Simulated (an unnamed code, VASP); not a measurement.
# The cost of calculations on CsHgBr3

The system is a crystal of composition CsHgBr3. A run at the r²SCAN+U level (10 atoms, 3×3×3 k mesh) needed 19 min in VASP, with 1 MPI rank on an AMD EPYC 7R13 (Zen 3).

Starting cell: 10 atoms, space group P6_3mc, edges of 7.975, 7.975 and 7.030 Å, angles of 90°, 90° and 120°, 38.72 Å³ per atom. Relaxation of cell and atoms, run with the unnamed code. Settings: plane waves to 420 eV with PAW; a 6×6×4 k mesh; no spin polarisation; PBE. Result: relaxed volume 38.32 Å³/atom, gap 1.74 eV.

Another cell: 10 atoms, edges of 7.778, 7.778 and 6.785 Å, angles of 90°, 90° and 60°, 35.55 Å³ per atom. Single point with forces, stress and fields on a grid, computed with VASP 6.6.1. Settings: plane waves to 550 eV with PAW (Br, Cs_sv, Hg); a 3×3×3 k mesh; no spin polarisation. r²SCAN+U (U = 4.16 eV on Hg) took 19 min with 1 MPI rank on an AMD EPYC 7R13 (Zen 3). Result: gap 2.51 eV, pressure 0.4 GPa, largest force 0.133 eV/Å.

The time of r²SCAN+U includes a first step with PBE, which took 5.3 min. A busy host probably lengthened the run of r²SCAN+U.

Each step of the r²SCAN+U run was launched with `mpirun -np 1 vasp_std > vasp.out`.

Times are wall-clock times, each measured once on a shared host, where other jobs can slow it. The unnamed code was a development build of December 2026. Gaps are read on the k mesh, which can miss the band edges. The results hold for the settings shown, and need not be converged.
